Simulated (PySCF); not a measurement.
# The cost of calculations on C4H9AsO

C4H9AsO (SMILES OC1CC[AsH]C1) has 15 atoms, and is taken here as neutral and with spin multiplicity 1. An NMR calculation at the PBE0/pcSseg-1 level (171 basis functions) needed 28 s in PySCF, on 1 thread of an Arm Neoverse V1. Every run below took under five minutes.

Neighbour distances include: C–As 1.99 to 2.00 Å, C–O 1.41 Å, C–C 1.52 to 1.53 Å, As–H 1.52 Å. NMR calculations, run with PySCF 2.14.0 (with in-house routines). Settings: density fitting. Each run used 1 thread of an Arm Neoverse V1.
- PBE0 (pcSseg-1, 171 functions; also field gradients and fields on a grid): 28 s; mean C shielding 142.5 ppm, mean H shielding 29.30 ppm, HOMO–LUMO gap 7.45 eV
- mPW1PW91 (pcSseg-2, 369 functions): 80 s; mean C shielding 139.8 ppm, mean H shielding 29.25 ppm, HOMO–LUMO gap 6.92 eV

No ratio is drawn from the two times, since the runs differ in settings.

Times are wall-clock times, each measured once on a shared host, where other jobs can slow it. Results belong to these settings; their convergence is not shown here.
